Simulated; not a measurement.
How long does CCSD(T) take for BSiOClF?

BSiOClF (SMILES F[Si]1=[B-](Cl)O1) has 5 atoms, and is taken here with a charge of −1 and with spin multiplicity 1. A run at the CCSD(T)/def2-SVPD level (117 basis functions) finished in 5.4 s, on 2 threads of an Intel Xeon 6975P-C (Granite Rapids).

Neighbour distances include: Si–F 1.73 Å, B–Cl 1.85 Å, Si–O 1.93 Å, B–Si 1.98 Å. Single points, computed with an electronic-structure code. Hardware for each run: 2 threads of an Intel Xeon 6975P-C (Granite Rapids).

Method   Basis                        Energy (hartree)  Correlation energy (hartree)  Wall time  Notes
MP2      def2-TZVPPD (216 functions)  −948.56481        −0.89230                      2.9 s      13 frozen orbitals
CCSD(T)  def2-SVPD (117 functions)    −947.95399        −0.76644                      5.4 s      13 frozen orbitals

No ratio is drawn from the two times, since the runs differ in settings.

The CCSD(T)/def2-SVPD run was launched with:
    dft run input.yaml --threads 2 --pin off --max-ram 4350MiB --events-out events.jsonl --progress --plain --runs-dir runs

Each time is the wall time of a single run on a shared host, where other jobs can slow it. The times of the program are those of a development build of December 2026. Unless noted, its times include a search for a lower state from other starts. The results hold for the settings shown, and need not be converged.
